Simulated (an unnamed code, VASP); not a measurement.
# What r²SCAN cost for ZrV

The system is a crystal of composition ZrV. A relaxation of cell and atoms at the r²SCAN level (2 atoms, 6×6×6 k mesh) needed 40 s in the unnamed code, on 1 thread of an Arm Neoverse V1.

Starting cell: 2 atoms, space group Pm-3m, edges of 3.194 Å, angles of 90°, 16.29 Å³ per atom. Relaxation of cell and atoms, computed with the unnamed code. Further output: populations. Settings: plane waves to 500 eV with PAW; a 6×6×6 k mesh; spin-polarised. r²SCAN took 40 s on 1 thread of an Arm Neoverse V1. Result: relaxed volume 19.42 Å³/atom, no gap, net moment 2.88 μB.

Starting cell: 2 atoms, space group Pm-3m, edges of 3.340 Å, angles of 90°, 18.63 Å³ per atom. Relaxation of cell and atoms, run with VASP 6.6.1. Further output: populations. Settings: plane waves to 500 eV with PAW (V_sv, Zr_sv); a 16×16×16 k mesh; spin-polarised; PBE. Result: relaxed volume 18.70 Å³/atom, no gap, net moment 2.22 μB.

The r²SCAN run was launched with `dft run input.yaml --threads 1 --pin off --max-ram 2560MiB --backend cpu --events-out ev --progress --plain --runs-dir out`.

Each time is the wall time of a single run on a shared host, where other jobs can slow it. The unnamed code was a development build of December 2026, and later builds may differ in speed. With spin, its times can include a search for a lower state. Some runs may not have reached the lowest state. The results hold for the settings shown, and need not be converged.
